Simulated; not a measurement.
# How long does r²SCAN take for C3H4N?

C3H4N (SMILES [NH-]C1=CC1) has 8 atoms, and is taken here with a charge of −1 and with spin multiplicity 1. A run at the r²SCAN-D4/def2-SVPD level (112 basis functions) took 1.2 s, on 2 threads of an Intel Xeon Platinum 8259CL (Cascade Lake).

Neighbour distances: C–N 1.30 Å, C–C 1.34 to 1.51 Å, N–H 1.03 Å, C–H 1.07 to 1.11 Å. Single points, computed with an electronic-structure code. Each one ran with 2 threads of an Intel Xeon Platinum 8259CL (Cascade Lake).
- r²SCAN-D4 (def2-SVPD, 112 functions; no search from other starts): 1.2 s; energy −171.16645 hartree
- HF (STO-3G, 24 functions): 0.12 s; energy −167.96633 hartree

No ratio is drawn from the two times, since the runs differ in settings.

The r²SCAN-D4/def2-SVPD run was launched with `dft run input.yaml --threads 2 --pin off --max-ram 4350MiB --events-out events.jsonl --progress --plain --runs-dir runs`.

Each time is the wall time of a single run on a host shared with other jobs, which makes it rough. The program was a development build of December 2026, and later builds may differ in speed. Unless noted, its times include a search for a lower state from other starts. The results hold for the settings shown, and need not be converged.
